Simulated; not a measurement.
# CH8N3Nb: results and run times by method

CH8N3Nb has 13 atoms, and is taken here as neutral and with spin multiplicity 1. A run at the CCSD(T)/def2-TZVP level (212 basis functions) finished in 2.7 min, on 4 threads of an Arm Neoverse V2, building on an earlier run.

Neighbour distances include: Nb–N 1.98 to 1.99 Å, Nb–C 1.91 Å, Nb–H 2.27 Å, N–H 1.02 Å. Single points, computed with an electronic-structure code. Settings: no search from other starts. Hardware for each run: 4 threads of an Arm Neoverse V2.

| Method | Basis | Energy (hartree) | Correlation energy (hartree) | HOMO–LUMO gap (eV) | Wall time | Notes |
| --- | --- | --- | --- | --- | --- | --- |
| PBE-D4 | def2-TZVP (212 functions) | −264.09571 | – | 3.41 | 1.9 s | core potential; started from an earlier run |
| r²SCAN-D4 | def2-TZVP (212 functions) | −264.23308 | – | 3.72 | 4.0 s | core potential; started from an earlier run |
| HF | STO-3G (55 functions) | −3919.32453 | – | 12.35 | 0.30 s |  |
| PBE0-D4 | def2-TZVP (212 functions) | −264.05937 | – | 5.33 | 2.7 s | core potential; started from an earlier run |
| ωB97M-V | def2-TZVP (212 functions) | −264.11761 | – | 9.12 | 9.5 s | core potential; started from an earlier run |
| B2PLYP | def2-TZVP (212 functions) | −264.03464 | – | – | 4.8 s | 4 frozen orbitals; core potential; started from an earlier run |
| RPA@PBE | def2-TZVP (212 functions) | −264.15824 | −1.87277 | – | 5.0 s | 4 frozen orbitals; core potential; started from an earlier run |
| CCSD(T) | def2-TZVP (212 functions) | −263.65535 | −1.29543 | – | 2.7 min | 4 frozen orbitals; core potential; started from an earlier run |

No ratio to PBE-D4/def2-TZVP is drawn for the higher levels, because of a start from an earlier run.

The CCSD(T)/def2-TZVP run was launched with `dft run in.yaml --threads 4 --pin off --events-out ev --progress --plain --max-ram 4787MiB`.

Times are wall-clock times, each measured once on a host shared with other jobs, which makes it rough. The program was a development build of December 2026, and later builds may differ in speed. The results hold for the settings shown, and need not be converged.
